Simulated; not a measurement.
# C4H13N2Si at 11 levels of theory: results, times and hardware

C4H13N2Si has 20 atoms, and is taken here as neutral and with spin multiplicity 2. A run at the CCSD(T)/def2-SVP level (167 basis functions) needed 2.3 min, on 8 threads of an Arm Neoverse V2. Every run below took under five minutes.

Neighbour distances: Si–N 1.73 to 1.76 Å, C–N 1.39 to 1.45 Å, Si–H 1.50 Å, C–H 1.09 to 1.11 Å. Single points, computed with an electronic-structure code. Settings: def2-SVP (167 functions); unrestricted. Each run used 8 threads of an Arm Neoverse V2.

| Method | Energy (hartree) | Correlation energy (hartree) | Wall time | Notes |
| --- | --- | --- | --- | --- |
| PBE | −558.40655 | – | 1.9 s |  |
| SVWN5 | −555.35606 | – | 1.0 s |  |
| r²SCAN | −558.73313 | – | 4.2 s |  |
| HF | −556.56603 | – | 1.4 s |  |
| B3LYP | −558.94828 | – | 2.8 s |  |
| PBE0-D4 | −558.49631 | – | 2.8 s |  |
| ωB97M-V | −558.75224 | – | 9.3 s |  |
| B2PLYP | −558.48477 | – | 3.6 s | 11 frozen orbitals |
| MP2 | −557.55425 | −0.98822 | 1.8 s | 11 frozen orbitals |
| RPA@PBE | −558.17129 | −1.66896 | 3.9 s | 11 frozen orbitals |
| CCSD(T) | −557.67640 | −1.11036 | 2.3 min | 11 frozen orbitals |

No ratio to PBE is drawn for the higher levels, because of different settings or searches for a lower state. MP2 gives 89 % of the correlation energy of CCSD(T).

The CCSD(T) run was launched with `dft run molecule.yaml --threads 8 --pin off --max-ram 17400MiB --events-out events.jsonl --progress --plain --runs-dir runs`.

Times are wall-clock times, each measured once on a host shared with other jobs, which makes it rough. The program was a development build of December 2026, and later builds may differ in speed. Unless noted, its times include a search for a lower state from other starts. The results hold for the settings shown, and need not be converged.
